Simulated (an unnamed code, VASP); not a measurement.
# Na2BaMnP2O8: PBE and r²SCAN

The system is a crystal of composition Na2BaMnP2O8. A relaxation at fixed volume at the r²SCAN level (14 atoms, 4×4×4 k mesh) finished in 1.9 min in the unnamed code, on 4 threads of an Arm Neoverse V1.

Starting cell: 14 atoms, space group P-3m1, edges of 5.457, 5.457 and 7.126 Å, angles of 90°, 90° and 120°, 13.13 Å³ per atom. Relaxation at fixed volume, computed with the unnamed code. Further output: populations. Settings: plane waves to 500 eV with PAW; a 4×4×4 k mesh; spin-polarised. r²SCAN took 1.9 min on 4 threads of an Arm Neoverse V1. Result: gap 3.57 eV, net moment 5.00 μB.

The cell is the same as at the start above. Single point with forces, stress and populations, computed with VASP 6.6.1. Settings: plane waves to 600 eV with PAW (Ba_sv, Mn_pv, Na_pv, O, P); a 4×4×4 k mesh; spin-polarised; PBE. Result: gap 2.36 eV, pressure 0.1 GPa, largest force 0.093 eV/Å, net moment 5.00 μB.

The r²SCAN run was launched with `dft run input.yaml --threads 4 --pin off --max-ram 10240MiB --backend cpu --events-out ev --progress --plain --runs-dir out`.

Times are wall-clock times, each measured once on a shared host, where other jobs can slow it. The unnamed code was a development build of December 2026, and later builds may differ in speed. With spin, its times can include a search for a lower state. Gaps are read on the k mesh, which can miss the band edges. The results hold for the settings shown, and need not be converged.
